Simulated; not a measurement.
What HF and r²SCAN cost for C4H8F2S

C4H8F2S (SMILES CSCCC(F)F) has 15 atoms, and is taken here as neutral and with spin multiplicity 1. A run at the r²SCAN-D4/def2-SVP level (142 basis functions) needed 1.8 s, on 4 threads of an Arm Neoverse V2. Every run below took under ten seconds.

Neighbour distances: C–S 1.82 Å, C–F 1.36 Å, C–C 1.52 Å, C–H 1.08 to 1.10 Å. Single points, computed with an electronic-structure code. Each run used 4 threads of an Arm Neoverse V2.

Method     Basis                     Energy (hartree)  Wall time  Notes
r²SCAN-D4  def2-SVP (142 functions)  −754.51710        1.8 s      no search from other starts
HF         STO-3G (47 functions)     −743.54566        0.16 s

No cost ratio is given, since the runs differ in settings.

The r²SCAN-D4/def2-SVP run was launched with:
    dft run input.yaml --threads 4 --pin off --max-ram 7830MiB --events-out events.jsonl --progress --plain --runs-dir runs

Times are wall-clock times, each measured once on a shared host, where other jobs can slow it. The times of the program are those of a development build of December 2026. Unless noted, its times include a search for a lower state from other starts. The results hold for the settings shown, and need not be converged.
